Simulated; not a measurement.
# How long does PBE0 take for C27H18N2S6?

C27H18N2S6 has 53 atoms, and is taken here with a charge of +1 and with spin multiplicity 2. A run at the PBE0-D4/def2-SVP level (604 basis functions) took 15 s, on one NVIDIA H100 GPU and 2 threads of an AMD EPYC 7R13 (Zen 3). Every run below took under a minute.

Neighbour distances: C–S 1.75 to 1.77 Å, C–N 1.18 to 1.45 Å, C–C 1.39 to 1.44 Å, C–H 1.10 to 1.12 Å. Single points, computed with an electronic-structure code. Settings: def2-SVP (604 functions); unrestricted; no search from other starts; density fitting. Each run used one NVIDIA H100 GPU and 2 threads of an AMD EPYC 7R13 (Zen 3).

| Method | Energy (hartree) | Wall time | Notes |
| --- | --- | --- | --- |
| PBE-D4 | −3534.22068 | 8.0 s | started from an earlier run |
| PBE0-D4 | −3534.45136 | 15 s |  |

No cost ratio is given, since the runs differ in settings.

The PBE0-D4 run was launched with `dft run in.yaml --threads 2 --pin off --events-out ev --progress --plain --max-ram 31744MiB --backend cuda --devices 0, --max-vram 18GiB`.

Each time is the wall time of a single run on a host shared with other jobs, which makes it rough. Other jobs may have used the GPU too. The program was a development build of December 2026, and later builds may differ in speed. The results hold for the settings shown, and need not be converged.
